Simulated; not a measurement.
# The cost of calculations on C3H11BSe

C3H11BSe (SMILES CC[BH-](C)[SeH2+]) has 16 atoms, and is taken here as neutral and with spin multiplicity 1. A run at the CCSD(T)/def2-SVP level (143 basis functions) took 44 s, on 2 threads of an Arm Neoverse V2.

Neighbour distances include: B–Se 2.29 Å, C–C 1.53 Å, B–C 1.60 to 1.61 Å, Se–H 1.47 Å. Single points, computed with an electronic-structure code. Each one ran with 2 threads of an Arm Neoverse V2.

| Method | Basis | Energy (hartree) | Correlation energy (hartree) | HOMO–LUMO gap (eV) | Dipole (D) | Wall time | Notes |
| --- | --- | --- | --- | --- | --- | --- | --- |
| PBE0 | def2-SVPD (209 functions) | −2546.47133 | – | 7.09 | 2.89 | 9.3 s | also forces |
| MP2 | def2-TZVPP (326 functions) | −2545.51652 | −0.95054 | – | – | 12 s | 13 frozen orbitals |
| CCSD(T) | def2-SVP (143 functions) | −2544.99909 | −0.88398 | – | – | 44 s | 13 frozen orbitals |

No ratio to PBE0/def2-SVPD is drawn for MP2/def2-TZVPP or CCSD(T)/def2-SVP, since the runs differ in settings.

The CCSD(T)/def2-SVP run was launched with `dft run input.yaml --threads 2 --pin off --max-ram 6090MiB --events-out events.jsonl --progress --plain --runs-dir runs`.

Each time is the wall time of a single run on a host shared with other jobs, which makes it rough. The times of the program are those of a development build of December 2026. Unless noted, its times include a search for a lower state from other starts. Results belong to these settings; their convergence is not shown here.
